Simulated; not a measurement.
# How long does HSE06 take for SrGa31O47?

The system is a supercell of composition SrGa31O47. A run at the HSE06 level (79 atoms, 1×1×1 k mesh) took 1.9 min, on 8 threads of an AMD EPYC 9R45 (Zen 5), building on an earlier run. Every run below took under five minutes.

Cell: 79 atoms, edges of 10.798 Å, angles of 55.9°, 10.19 Å³ per atom. Single points with forces, computed with an electronic-structure code. Settings: spin-polarised; total moment held. Hardware for each run: 8 threads of an AMD EPYC 9R45 (Zen 5).

| Method | Basis | k mesh | Gap (eV) | Largest force (eV/Å) | Net moment (μB) | Wall time | Notes |
| --- | --- | --- | --- | --- | --- | --- | --- |
| PBE | PAW (an earlier set), 420 eV | 2×2×2 shifted | none | 0.997 | 1.00 | 47 s | started from an earlier run; also populations, field gradients and analysis of states |
| r²SCAN | PAW (an earlier set), 500 eV | 1×1×1 | 0.19 | 0.315 | 1.00 | 12 s |  |
| HSE06 | PAW (an earlier set), 420 eV | 1×1×1 | 0.51 | 0.322 | 1.00 | 1.9 min | started from an earlier run; also populations, field gradients and analysis of states |

No ratio to PBE is drawn for r²SCAN or HSE06, since the runs differ in settings. At one k point in this cell, the results of HSE06 may be off.

The HSE06 run was launched with `dft run input.yaml --threads 8 --pin off --max-ram 19783MiB --backend cpu --events-out ev --progress --plain --runs-dir out`.

Each time is the wall time of a single run on a host shared with other jobs, which makes it rough. The times of the program are those of a development build of December 2026. With spin, its times can include a search for a lower state. Gaps lie between the cell's highest filled and lowest empty level on the k mesh. The 1×1×1 mesh is coarse, and a denser one would cost more. Results belong to these settings; their convergence is not shown here.
